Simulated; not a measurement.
ZnF2 at 2 levels of theory: results, times and hardware

The system is a crystal of composition ZnF2. A run at the r²SCAN level (18 atoms, 4×4×4 k mesh) finished in 6.9 min, on 1 thread of an Arm Neoverse V2. Every run below took under ten minutes.

Cell: 18 atoms, space group Im-3m, edges of 9.255 Å, angles of 109.5°, 33.90 Å³ per atom. Single points with forces and stress, run with an electronic-structure code. Settings: no spin polarisation. Each run used 1 thread of an Arm Neoverse V2.

Method  Basis        k mesh  Gap (eV)  Pressure (GPa)  Largest force (eV/Å)  Wall time  Notes
PBE     PAW, 420 eV  2×2×2   4.43      0.0             0.001                 8.6 s
r²SCAN  PAW, 500 eV  4×4×4   5.18      −1.4            0.139                 6.9 min    also bands on a path, DOS and populations

No ratio is drawn from the two times, since the runs differ in settings.

The r²SCAN run was launched with:
    dft run input.yaml --threads 1 --pin off --max-ram 2560MiB --backend cpu --events-out ev --progress --plain --runs-dir out

Times are wall-clock times, each measured once on a host shared with other jobs, which makes it rough. The program was a development build of December 2026, and later builds may differ in speed. Gaps are read on the k mesh, which can miss the band edges. The results hold for the settings shown, and need not be converged.
